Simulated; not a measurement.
C5H6N4 at 3 levels of theory: results, times and hardware

C5H6N4 (SMILES N=CC1N=CC(=N)C=N1) has 15 atoms, and is taken here as neutral and with spin multiplicity 1. A run at the CCSD(T)/def2-SVP level (156 basis functions) took 3.1 min, on 2 threads of an Intel Xeon at 2.5 GHz (Skylake/Cascade Lake). Every run below took under five minutes.

Neighbour distances: C–N 1.27 to 1.45 Å, C–C 1.48 to 1.55 Å, N–H 1.04 Å, C–H 1.11 to 1.12 Å. Single points, run with an electronic-structure code. Each one ran with 2 threads of an Intel Xeon at 2.5 GHz (Skylake/Cascade Lake).

Method   Basis                       Energy (hartree)  Correlation energy (hartree)  Wall time  Notes
MP2      def2-TZVPP (363 functions)  −412.27905        −1.57568                      61 s       9 frozen orbitals
CCSD(T)  def2-SVP (156 functions)    −411.63400        −1.40058                      3.1 min    9 frozen orbitals

No ratio is drawn from the two times, since the runs differ in settings.

Another geometry was used too. Neighbour distances: C–N 1.24 to 1.42 Å, C–C 1.46 to 1.54 Å, N–H 1.02 Å, C–H 1.08 to 1.10 Å. Single point, run with an electronic-structure code. Settings: def2-SVP (156 functions); no search from other starts. r²SCAN-D4 took 6.6 s on 2 threads of an Intel Xeon at 2.5 GHz (Skylake/Cascade Lake). Result: energy −412.53155 hartree, HOMO–LUMO gap 2.57 eV.

The CCSD(T)/def2-SVP run was launched with:
    dft run input.yaml --threads 2 --pin off --max-ram 5220MiB --events-out events.jsonl --progress --plain --runs-dir runs

Each time is the wall time of a single run on a shared host, where other jobs can slow it. The program was a development build of December 2026, and later builds may differ in speed. Unless noted, its times include a search for a lower state from other starts. The results hold for the settings shown, and need not be converged.
